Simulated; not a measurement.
FeN: results and run times by method

FeN has 2 atoms, and is taken here as neutral and with spin multiplicity 4, which need not be its ground state. A run at the MP2/def2-QZVPP level (157 basis functions) took 1.9 min, on 1 thread of an Arm Neoverse V1.

Neighbour distances: Fe–N 1.61 Å. Single points, run with an electronic-structure code. Settings: unrestricted.

Method   Basis                       Energy (hartree)  Correlation energy (hartree)  Wall time  Hardware                         Notes
BLYP     def2-SVP (45 functions)     −1318.19141       –                             17 s       1 thread, AMD EPYC 7B13 (Zen 3)
PBE      def2-SVP (45 functions)     −1317.83462       –                             13 s       1 thread, AMD EPYC 7B13 (Zen 3)
B97M-V   def2-SVP (45 functions)     −1317.81690       –                             47 s       1 thread, AMD EPYC 7B13 (Zen 3)
r²SCAN   def2-SVP (45 functions)     −1318.07255       –                             34 s       1 thread, Arm Neoverse V1
HF       def2-SVP (45 functions)     −1316.53353       –                             7.0 s      1 thread, AMD EPYC 7B13 (Zen 3)
B3LYP    def2-SVP (45 functions)     −1318.13673       –                             14 s       1 thread, AMD EPYC 7B13 (Zen 3)
PBE0     def2-SVP (45 functions)     −1317.81176       –                             21 s       1 thread, Arm Neoverse V1
ωB97M-V  def2-SVP (45 functions)     −1317.99404       –                             43 s       1 thread, Arm Neoverse V1
B2PLYP   def2-SVP (45 functions)     −1317.73086       –                             21 s       1 thread, AMD EPYC 7B13 (Zen 3)  10 frozen orbitals
MP2      def2-QZVPP (157 functions)  −1317.16954       −0.35875                      1.9 min    1 thread, Arm Neoverse V1        10 frozen orbitals
RPA@PBE  def2-SVP (45 functions)     −1316.97689       −0.66730                      12 s       1 thread, AMD EPYC 7B13 (Zen 3)  10 frozen orbitals

No ratio to PBE/def2-SVP is drawn for the higher levels, because of different hardware or settings or searches for a lower state. ⟨S²⟩ of the unrestricted determinant reaches 5.45, against 3.75 for a pure spin state.

The MP2/def2-QZVPP run was launched with:
    dft run in.yaml --threads 1 --pin off --events-out ev --progress --plain --max-ram 1843MiB

Each time is the wall time of a single run on a host shared with other jobs, which makes it rough. The program was a development build of December 2026, and later builds may differ in speed. Unless noted, its times include a search for a lower state from other starts. Results belong to these settings; their convergence is not shown here.
